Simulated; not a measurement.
# C2H10AlNS: results and run times by method

C2H10AlNS has 15 atoms, and is taken here as neutral and with spin multiplicity 1. A geometry optimisation at the B3LYP-D4/def2-SVP level (128 basis functions) needed 1.7 min, on 4 threads of an Arm Neoverse N1. Every run below took under five minutes.

Neighbour distances at the start include: Al–N 1.87 Å, C–N 1.45 Å, S–H 1.35 to 1.36 Å, Al–H 1.58 Å. No bond of normal length joins C2H8AlN and H2S, which come within 2.32 Å. Geometry optimisation, run with an electronic-structure code. Settings: def2-SVP (128 functions). B3LYP-D4 took 1.7 min on 4 threads of an Arm Neoverse N1. Result: energy −777.37331 hartree, dipole 3.29 D.

Neighbour distances at the start include: Al–N 1.87 Å, C–N 1.45 Å, S–H 1.33 to 1.35 Å, Al–H 1.58 Å. No bond of normal length joins C2H8AlN and H2S, which come within 2.33 Å. Geometry optimisation, run with an electronic-structure code. Settings: 6-31G* (103 functions); unrestricted. HF took 32 s on 2 threads of an AMD EPYC 9R45 (Zen 5). Result: energy −775.41884 hartree, dipole 3.02 D.

The B3LYP-D4/def2-SVP run was launched with `dft run input.yaml --threads 4 --pin off --max-ram 5120MiB --backend cpu --events-out ev --progress --plain --runs-dir out`.

Each time is the wall time of a single run on a host shared with other jobs, which makes it rough. The times of the program are those of a development build of December 2026. Unless noted, its times include a search for a lower state from other starts. Results belong to these settings; their convergence is not shown here.
